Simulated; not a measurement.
# Timings for SnH2O2BrF: revPBE, ωB97X and more

SnH2O2BrF (SMILES [OH][Sn]([OH])([F])[Br]) has 7 atoms, and is taken here as neutral and with spin multiplicity 3, which need not be its ground state. A run at the ωB97X/def2-mTZVP level (145 basis functions) finished in 2.0 min, on 4 threads of an Arm Neoverse V2.

Neighbour distances: Sn–Br 2.43 Å, Sn–F 1.91 Å, Sn–O 1.93 to 1.94 Å, O–H 0.96 Å. Single points, run with an electronic-structure code. Settings: unrestricted. Hardware for each run: 4 threads of an Arm Neoverse V2.

| Method | Basis | Energy (hartree) | Dipole (D) | Wall time | Notes |
| --- | --- | --- | --- | --- | --- |
| revPBE-D4 | x2c-TZVPPall (229 functions) | −9034.11025 | – | 71 s |  |
| B97 | def2-SVP (110 functions) | −3039.14283 | 1.86 | 39 s | core potential; also forces |
| ωB97X | def2-mTZVP (145 functions) | −3039.97246 | 3.77 | 2.0 min | core potential; also forces |

No ratio to revPBE-D4/x2c-TZVPPall is drawn for B97/def2-SVP or ωB97X/def2-mTZVP, since the runs differ in settings.

The ωB97X/def2-mTZVP run was launched with `dft run in.yaml --threads 4 --pin off --events-out ev --progress --plain --max-ram 10444MiB`.

Times are wall-clock times, each measured once on a host shared with other jobs, which makes it rough. The program was a development build of December 2026, and later builds may differ in speed. Unless noted, its times include a search for a lower state from other starts. Results belong to these settings; their convergence is not shown here.
